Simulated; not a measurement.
# How long does PBE0 take for CH4NSi?

CH4NSi (SMILES C#[N+][SiH3]) has 7 atoms, and is taken here with a charge of +1 and with spin multiplicity 3, which need not be its ground state. A run at the PBE0/def2-TZVPD level (153 basis functions) finished in 2.4 min, on 1 thread of an AMD EPYC (Zen 3). Every run below took under five minutes.

Neighbour distances: Si–N 1.87 Å, C–N 1.15 Å, Si–H 1.48 Å, C–H 1.09 Å. Single point, computed with an electronic-structure code. Settings: def2-TZVPD (153 functions); unrestricted. PBE0 took 2.4 min on 1 thread of an AMD EPYC (Zen 3). Result: energy −384.02347 hartree.

Another geometry was used too. Neighbour distances: Si–N 1.86 Å, C–N 1.14 Å, Si–H 1.46 Å, C–H 1.07 Å. Single point, computed with an electronic-structure code. Settings: def2-SVP (66 functions); unrestricted; no search from other starts. r²SCAN-D4 took 37 s on 1 thread of an AMD EPYC (Zen 3). Result: energy −383.96340 hartree.

The PBE0/def2-TZVPD run was launched with `dft run input.yaml --threads 1 --pin off --max-ram 2610MiB --events-out events.jsonl --progress --plain --runs-dir runs`.

Times are wall-clock times, each measured once on a host shared with other jobs, which makes it rough. The times of the program are those of a development build of December 2026. Unless noted, its times include a search for a lower state from other starts. The results hold for the settings shown, and need not be converged.
